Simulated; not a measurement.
# CH3OSi: results and run times by method

CH3OSi has 6 atoms, and is taken here with a charge of −1 and with spin multiplicity 1. A run at the r²SCAN-D4/def2-SVPD level (91 basis functions) needed 1.9 s, on 1 thread of an Intel Xeon at 2.5 GHz (Skylake/Cascade Lake). Every run below took under ten seconds.

Neighbour distances: Si–O 1.54 Å, Si–C 1.71 Å, C–H 1.10 Å. No bond of normal length joins CHOSi, H and H, which come within 0.86 Å. Single points, run with an electronic-structure code. Each one ran with 1 thread of an Intel Xeon at 2.5 GHz (Skylake/Cascade Lake).

| Method | Basis | Energy (hartree) | Wall time | Notes |
| --- | --- | --- | --- | --- |
| r²SCAN-D4 | def2-SVPD (91 functions) | −404.27748 | 1.9 s | no search from other starts |
| HF | STO-3G (22 functions) | −398.08437 | 0.23 s |  |

No ratio is drawn from the two times, since the runs differ in settings.

The r²SCAN-D4/def2-SVPD run was launched with `dft run input.yaml --threads 1 --pin off --max-ram 2610MiB --events-out events.jsonl --progress --plain --runs-dir runs`.

Times are wall-clock times, each measured once on a host shared with other jobs, which makes it rough. The program was a development build of December 2026, and later builds may differ in speed. Unless noted, its times include a search for a lower state from other starts. The results hold for the settings shown, and need not be converged.
